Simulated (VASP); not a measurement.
# AuSi3 at 2 levels of theory: results, times and hardware

The system is a crystal of composition AuSi3. A run at the r²SCAN+SOC level (4 atoms, 5×5×5 k mesh) took 5.1 min in VASP, with 1 MPI rank on an Intel Xeon Platinum 8259CL (Cascade Lake). Every run below took under ten minutes.

Cell: 4 atoms, space group Fm-3m, edges of 4.531 Å, angles of 60°, 16.45 Å³ per atom. Single points, computed with VASP 6.6.1. Settings: plane waves to 520 eV with PAW (Au, Si).

| Method | k mesh | Gap (eV) | Pressure (GPa) | Wall time | Hardware | Notes |
| --- | --- | --- | --- | --- | --- | --- |
| PBE | 12×12×12 | none | −0.1 | 72 s | 1 MPI rank, Intel Xeon Platinum 8375C (Ice Lake) | no spin polarisation |
| r²SCAN+SOC | 5×5×5 | – | −1.0 | 5.1 min | 1 MPI rank, Intel Xeon Platinum 8259CL (Cascade Lake) | noncollinear spin; also populations |

No cost ratio is given, since the runs differ in hardware and settings. The time of r²SCAN+SOC includes a first step with PBE, which took 57 s.

Each step of the r²SCAN+SOC run was launched with `mpirun -np 1 vasp_ncl > vasp.out`.

Each time is the wall time of a single run on a shared host, where other jobs can slow it. Results belong to these settings; their convergence is not shown here.
